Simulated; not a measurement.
LaIrSb: results and run times by method

The system is a crystal of composition LaIrSb. A run at the r²SCAN level (12 atoms, 5×7×4 k mesh) needed 57 s, on 8 threads of an Intel Xeon at 2.5 GHz (Skylake/Cascade Lake). Every run below took under five minutes.

Cell: 12 atoms, space group Pnma, edges of 7.562, 4.631 and 7.998 Å, angles of 90°, 23.34 Å³ per atom. Single points with forces, stress and field gradients, run with an electronic-structure code. Settings: a 5×7×4 k mesh; no spin polarisation. Hardware for each run: 8 threads of an Intel Xeon at 2.5 GHz (Skylake/Cascade Lake).

Method  Basis                            Gap (eV)  Pressure (GPa)  Largest force (eV/Å)  Wall time  Notes
LDA     PAW (an earlier set), 420 eV     none      −5.8            0.038                 28 s       also populations
PBEsol  PAW with unfrozen cores, 260 eV  none      −3.4            0.004                 1.7 min
r²SCAN  PAW (an earlier set), 500 eV     none      0.1             0.031                 57 s       also populations

No ratio to LDA is drawn for r²SCAN, since the runs differ in settings.

The r²SCAN run was launched with:
    dft run input.yaml --threads 8 --pin off --max-ram 18432MiB --backend cpu --events-out ev --progress --plain --runs-dir out

Times are wall-clock times, each measured once on a host shared with other jobs, which makes it rough. The program was a development build of December 2026, and later builds may differ in speed. The results hold for the settings shown, and need not be converged.
